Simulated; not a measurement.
# AlB2H5O: results and run times by method

AlB2H5O has 9 atoms, and is taken here as neutral and with spin multiplicity 1. A run at the CCSD(T)/def2-TZVPP level (205 basis functions) took 58 s, on 2 threads of an Arm Neoverse V1. Every run below took under a minute.

Neighbour distances include: Al–B 2.11 Å, B–O 1.43 to 1.60 Å, B–B 2.00 Å, Al–H 1.59 to 1.60 Å. Single points, computed with an electronic-structure code. Settings: def2-TZVPP (205 functions). Hardware for each run: 2 threads of an Arm Neoverse V1.
- PBE-D4: 2.4 s; energy −369.99500 hartree
- r²SCAN-D4: 4.6 s; energy −370.19638 hartree
- B3LYP-D4: 2.8 s; energy −370.34519 hartree
- PBE0-D4: 3.1 s; energy −370.03075 hartree, HOMO–LUMO gap 4.64 eV
- ωB97M-V: 10 s; energy −370.22467 hartree
- CCSD(T) (8 frozen orbitals): 58 s; energy −369.59402 hartree, correlation energy −0.59729 hartree

With matching settings and hardware, r²SCAN-D4 took about 1.9 times as long as PBE-D4, ωB97M-V about 4.2 times and CCSD(T) about 25 times.

The CCSD(T) run was launched with `dft run in.yaml --threads 2 --pin off --events-out ev --progress --plain --max-ram 4352MiB`.

Times are wall-clock times, each measured once on a host shared with other jobs, which makes it rough. The times of the program are those of a development build of December 2026. Unless noted, its times include a search for a lower state from other starts. Results belong to these settings; their convergence is not shown here.
